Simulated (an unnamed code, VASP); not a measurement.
The cost of calculations on Cr16

The system is a slab of composition Cr16. A run at the r²SCAN+rVV10 level (16 atoms, 10×8×1 k mesh) finished in 14 s in the unnamed code, on one NVIDIA H100 GPU and 2 threads of an AMD EPYC 7R13 (Zen 3).

Starting cell: 16 atoms, edges of 4.017, 5.680 and 30.485 Å, angles of 90°. Relaxation of the atoms, run with VASP 6.6.1. Settings: plane waves to 520 eV with PAW (Cr_pv); an 8×6×1 k mesh; no spin polarisation; PBE-D3(BJ). Result: no gap.

Another structure of this composition: 16 atoms, edges of 4.004, 5.663 and 30.451 Å, angles of 90°. Single point with forces, run with the unnamed code. Settings: plane waves to 500 eV with PAW (an earlier set); a 10×8×1 k mesh; no spin polarisation. r²SCAN+rVV10 took 14 s on one NVIDIA H100 GPU and 2 threads of an AMD EPYC 7R13 (Zen 3). Result: no gap, largest force 1.034 eV/Å.

The forces show that the atoms are well away from equilibrium.

Each time is the wall time of a single run on a host shared with other jobs, which makes it rough. Other jobs may have used the GPU too. The unnamed code was a development build of December 2026, and later builds may differ in speed. Results belong to these settings; their convergence is not shown here.
